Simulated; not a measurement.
# Timings for C8H7CoO2Se: PBE, CCSD(T) and more

C8H7CoO2Se has 19 atoms, and is taken here as neutral and with spin multiplicity 1. A run at the CCSD(T)/def2-SVP level (238 basis functions) took 9.0 s, on one NVIDIA H100 GPU and 2 threads of an AMD EPYC 7R13 (Zen 3), building on an earlier run.

Neighbour distances include: C–Se 1.92 to 1.97 Å, Co–C 1.73 to 2.11 Å, C–O 1.16 Å, C–C 1.42 to 1.46 Å. Single points, run with an electronic-structure code. Settings: no search from other starts; started from an earlier run. Each run used one NVIDIA H100 GPU and 2 threads of an AMD EPYC 7R13 (Zen 3).

| Method | Basis | Energy (hartree) | Correlation energy (hartree) | HOMO–LUMO gap (eV) | Dipole (D) | Wall time | Notes |
| --- | --- | --- | --- | --- | --- | --- | --- |
| LDA | def2-TZVP (445 functions) | −4234.29103 | – | 2.50 | – | 3.2 s | density fitting |
| PBE-D4 | def2-TZVP (445 functions) | −4243.01187 | – | 2.53 | 4.10 | 3.4 s | density fitting; also forces |
| r²SCAN-D4 | def2-TZVP (445 functions) | −4243.84149 | – | 2.82 | – | 4.5 s | density fitting |
| PBE0-D4 | def2-TZVP (445 functions) | −4243.03672 | – | 5.05 | 3.81 | 4.3 s | density fitting; also forces |
| ωB97M-V | def2-TZVP (445 functions) | −4243.69830 | – | 9.43 | – | 7.0 s | density fitting |
| ωB97X-V | def2-TZVP (445 functions) | −4243.55650 | – | 9.48 | – | 7.0 s | density fitting |
| MP2 | def2-TZVP (445 functions) | −4240.81779 | −2.83817 | – | – | 7.0 s | 24 frozen orbitals |
| RPA@PBE | def2-TZVP (445 functions) | −4241.83109 | −4.08898 | – | – | 8.0 s | 24 frozen orbitals |
| CCSD(T) | def2-SVP (238 functions) | −4239.29601 | −2.32464 | – | – | 9.0 s | 24 frozen orbitals |

No ratio to PBE-D4/def2-TZVP is drawn for the higher levels, because of different settings or a start from an earlier run.

The CCSD(T)/def2-SVP run was launched with `dft run in.yaml --threads 2 --pin off --events-out ev --progress --plain --max-ram 22528MiB --backend cuda --devices 0, --max-vram 18GiB`.

Times are wall-clock times, each measured once on a host shared with other jobs, which makes it rough. Other jobs may have used the GPU too. The program was a development build of December 2026, and later builds may differ in speed. Results belong to these settings; their convergence is not shown here.
